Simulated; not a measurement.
# How long does CCSD(T) take for C2H6BClO?

C2H6BClO (SMILES COB(C)Cl) has 11 atoms, and is taken here as neutral and with spin multiplicity 3, which need not be its ground state. A run at the CCSD(T)/def2-SVP level (104 basis functions) took 7.7 min, on 1 thread of an Arm Neoverse V2. Every run below took under ten minutes.

Neighbour distances include: B–Cl 1.78 Å, C–O 1.41 Å, B–O 1.34 Å, B–C 1.56 Å. Single points, run with an electronic-structure code. Settings: def2-SVP (104 functions); unrestricted. Each run used 1 thread of an Arm Neoverse V2.

| Method | Energy (hartree) | Correlation energy (hartree) | Wall time | Notes |
| --- | --- | --- | --- | --- |
| PBE | −639.25289 | – | 40 s |  |
| SVWN5 | −636.62137 | – | 28 s |  |
| r²SCAN | −639.53727 | – | 80 s |  |
| HF | −637.83325 | – | 31 s |  |
| BHLYP | −639.54631 | – | 45 s |  |
| CAM-B3LYP | −639.57503 | – | 48 s |  |
| PBE0 | −639.29971 | – | 35 s |  |
| MP2 | −638.47910 | −0.64585 | 37 s | 9 frozen orbitals |
| CCSD(T) | −638.57525 | −0.74200 | 7.7 min | 9 frozen orbitals |

No ratio to PBE is drawn for the higher levels, because of different settings or searches for a lower state. MP2 gives 87 % of the correlation energy of CCSD(T). The T1 diagnostic reaches 0.067, so coupled cluster is less dependable here than usual.

The CCSD(T) run was launched with `dft run in.yaml --threads 1 --pin off --max-ram 2610MiB --events-out events.jsonl --progress --plain --runs-dir runs`.

Each time is the wall time of a single run on a shared host, where other jobs can slow it. The program was a development build of December 2026, and later builds may differ in speed. Unless noted, its times include a search for a lower state from other starts. Results belong to these settings; their convergence is not shown here.
